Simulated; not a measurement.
# How long does CCSD(T) take for H2TeO?

H2TeO has 4 atoms, and is taken here as neutral and with spin multiplicity 1. A run at the CCSD(T)/def2-TZVPP level (109 basis functions) finished in 6.0 s, on 2 threads of an Intel Xeon 6975P-C (Granite Rapids).

Neighbour distances: Te–O 2.25 Å, O–H 0.96 Å. Single points, computed with an electronic-structure code. Settings: def2-TZVPP (109 functions); core potential. Hardware for each run: 2 threads of an Intel Xeon 6975P-C (Granite Rapids).
- PBE-D4: 0.85 s; energy −344.35278 hartree
- r²SCAN-D4: 1.1 s; energy −344.50221 hartree
- B3LYP-D4: 0.85 s; energy −344.53695 hartree
- PBE0-D4: 0.65 s; energy −344.36961 hartree, HOMO–LUMO gap 2.71 eV
- ωB97M-V: 2.6 s; energy −344.38872 hartree
- CCSD(T) (5 frozen orbitals): 6.0 s; energy −343.73272 hartree, correlation energy −0.70483 hartree

On like hardware and at like settings, ωB97M-V took about 2.4 times as long as r²SCAN-D4, and CCSD(T) about 5.7 times. No ratio to r²SCAN-D4 is drawn for B3LYP-D4 or PBE0-D4, because of a very short run.

The CCSD(T) run was launched with `dft run in.yaml --threads 2 --pin off --events-out ev --progress --plain --max-ram 4352MiB`.

Times are wall-clock times, each measured once on a host shared with other jobs, which makes it rough. The program was a development build of December 2026, and later builds may differ in speed. Unless noted, its times include a search for a lower state from other starts. The results hold for the settings shown, and need not be converged.
